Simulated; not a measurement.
# Timings for Mg4H3: PBE, PBE0 and more

Mg4H3 has 7 atoms, and is taken here with a charge of +1 and with spin multiplicity 3, which need not be its ground state. A run at the PBE0-D4/def2-TZVP level (146 basis functions) needed 3.7 s, on 4 threads of an Arm Neoverse V2. Every run below took under ten seconds.

Neighbour distances: Mg–Mg 3.10 to 3.13 Å, Mg–H 1.71 to 1.86 Å. Single points, computed with an electronic-structure code. Settings: def2-TZVP (146 functions); unrestricted; no search from other starts. Each run used 4 threads of an Arm Neoverse V2.
- PBE-D4 (started from an earlier run): 2.6 s; energy −801.30397 hartree
- r²SCAN-D4 (started from an earlier run): 7.5 s; energy −801.69029 hartree
- PBE0-D4: 3.7 s; energy −801.37723 hartree

No ratio to PBE-D4 is drawn for r²SCAN-D4 or PBE0-D4, because of different settings or a start from an earlier run.

The PBE0-D4 run was launched with `dft run in.yaml --threads 4 --pin off --events-out ev --progress --plain --max-ram 3916MiB`.

Each time is the wall time of a single run on a host shared with other jobs, which makes it rough. The times of the program are those of a development build of December 2026. Results belong to these settings; their convergence is not shown here.
